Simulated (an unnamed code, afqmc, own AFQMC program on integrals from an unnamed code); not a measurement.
TiSiNH5OF at 9 levels of theory: results, times and hardware

TiSiNH5OF has 10 atoms, and is taken here as neutral and with spin multiplicity 4, which need not be its ground state. A run at the CCSD(T)/def2-TZVPP level (269 basis functions) took 61 s in the unnamed code, on one NVIDIA H100 GPU and 1 thread of an AMD EPYC 7R13 (Zen 3).

Neighbour distances include: Ti–F 1.80 Å, Ti–O 1.86 Å, Ti–N 2.22 Å, Si–O 1.64 Å. Single points, run with the unnamed code. Settings: unrestricted. Each run used one NVIDIA H100 GPU and 1 thread of an AMD EPYC 7R13 (Zen 3).

Method   Basis                       Energy (hartree)  Correlation energy (hartree)  Wall time  Notes
PBE      def2-TZVP (205 functions)   −1371.35711       –                             19 s
r²SCAN   def2-TZVP (205 functions)   −1371.81702       –                             13 s
B3LYP    def2-TZVP (205 functions)   −1372.02548       –                             8.5 s
PBE0     def2-TZVP (205 functions)   −1371.40897       –                             12 s
ωB97M-V  def2-TZVP (205 functions)   −1371.81790       –                             23 s
B2PLYP   def2-TZVP (205 functions)   −1371.45562       –                             17 s       17 frozen orbitals
MP2      def2-QZVPP (484 functions)  −1370.27280       −0.95258                      21 s       17 frozen orbitals
CCSD(T)  def2-TZVPP (269 functions)  −1370.23985       −0.95525                      61 s       17 frozen orbitals

No ratio to PBE/def2-TZVP is drawn for the higher levels, because of different settings or searches for a lower state.

The geometry is the same as above. Single point, computed with afqmc (an in-house AFQMC program). Settings: def2-SVP (116 functions); unrestricted; 31 correlated electrons; integrals made beforehand; AFQMC/CISD (phaseless, with the CISD trial state; statistical error 0.96 millihartree) on one NVIDIA H100 GPU and 2 threads of an AMD EPYC 7R13 (Zen 3). Result: energy −1369.51898 hartree.

The CCSD(T)/def2-TZVPP run was launched with:
    dft run in.yaml --threads 1 --pin off --events-out ev --progress --plain --max-ram 16896MiB --backend cuda --devices 0, --max-vram 18GiB

Each time is the wall time of a single run on a host shared with other jobs, which makes it rough. Other jobs may have used the GPU too. The unnamed code was a development build of December 2026, and later builds may differ in speed. Unless noted, its times include a search for a lower state from other starts. The results hold for the settings shown, and need not be converged.
